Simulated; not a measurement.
# The cost of calculations on In31O49

The system is a supercell of composition In31O49 with a charge of +2 per cell. A run at the HSE06 level (80 atoms, 1×1×1 shifted k mesh) took 2.3 min, on one NVIDIA GB300 GPU and 8 threads of an Arm Neoverse V2. Every run below took under five minutes.

Cell: 80 atoms, edges of 10.161 Å, angles of 90°, 13.12 Å³ per atom. Single point with forces, populations and analysis of states, computed with an electronic-structure code. Settings: plane waves to 420 eV with PAW; a 1×1×1 shifted k mesh; spin-polarised; symmetry off. HSE06 took 2.3 min on one NVIDIA GB300 GPU and 8 threads of an Arm Neoverse V2. Result: gap 0.79 eV, largest force 1.383 eV/Å, net moment 3.00 μB.

The forces show that the atoms are well away from equilibrium.

Starting cell: 80 atoms, edges of 10.161 Å, angles of 90°, 13.12 Å³ per atom. Its atoms' positions may differ from those above. Relaxation of the atoms, run with an electronic-structure code. Further output: populations. Settings: plane waves to 420 eV with PAW; a 1×1×1 shifted k mesh; spin-polarised; symmetry off. PBEsol took 44 s on one NVIDIA GB300 GPU and 8 threads of an Arm Neoverse V2. Result: gap 0.04 eV, net moment 1.00 μB.

The HSE06 run was launched with `dft run in.yaml --threads 8 --pin off --max-ram 118750MiB --runs-dir r --events-out ev --progress --plain --backend cuda --devices 0,`.

Each time is the wall time of a single run on a host shared with other jobs, which makes it rough. Other jobs may have used the GPU too. The program was a development build of December 2026, and later builds may differ in speed. With spin, its times can include a search for a lower state. Gaps lie between the cell's highest filled and lowest empty level on the k mesh. Some runs may not have reached the lowest state. The results hold for the settings shown, and need not be converged.
